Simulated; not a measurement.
What PBE and CCSD(T) cost for Rb3H3

Rb3H3 has 6 atoms, and is taken here as neutral and with spin multiplicity 3, which need not be its ground state. A run at the CCSD(T)/def2-TZVPP level (162 basis functions) finished in 4.4 min, on 4 threads of an Arm Neoverse V1, building on an earlier run. Every run below took under five minutes.

Neighbour distances: Rb–Rb 5.21 Å, Rb–H 2.61 Å, H–H 0.77 Å. No bond of normal length joins Rb, Rb2H and H2, which come within 2.27 Å. Single points, computed with an electronic-structure code. Settings: unrestricted; core potential; started from an earlier run. Each one ran with 4 threads of an Arm Neoverse V1.

Method     Basis                       Energy (hartree)  Correlation energy (hartree)  Wall time  Notes
BLYP-D4    def2-TZVP (117 functions)   −73.93650         –                             3.0 s      no search from other starts
PBE-D4     def2-TZVP (117 functions)   −74.01639         –                             2.9 s      no search from other starts
B97M-V     def2-TZVP (117 functions)   −74.08550         –                             15 s       no search from other starts
r²SCAN-D4  def2-TZVP (117 functions)   −74.05596         –                             6.0 s      no search from other starts
HF         def2-TZVP (117 functions)   −73.09005         –                             1.2 s      no search from other starts
PBE0-D4    def2-TZVP (117 functions)   −74.01455         –                             8.0 s
PBE-QIDH   def2-TZVP (117 functions)   −73.79418         –                             3.8 s      no frozen orbitals; no search from other starts
MP2        def2-TZVP (117 functions)   −73.34061         −0.25055                      0.95 s     no frozen orbitals; no search from other starts
RPA@PBE    def2-TZVP (117 functions)   −73.55075         −0.47913                      4.0 s      no frozen orbitals; no search from other starts
CCSD(T)    def2-TZVPP (162 functions)  −73.48961         −0.39877                      4.4 min    no frozen orbitals; no search from other starts

No ratio to PBE-D4/def2-TZVP is drawn for the higher levels, because of different settings or a start from an earlier run.

The CCSD(T)/def2-TZVPP run was launched with:
    dft run in.yaml --threads 4 --pin off --events-out ev --progress --plain --max-ram 3916MiB

Times are wall-clock times, each measured once on a shared host, where other jobs can slow it. The times of the program are those of a development build of December 2026. Unless noted, its times include a search for a lower state from other starts. The results hold for the settings shown, and need not be converged.
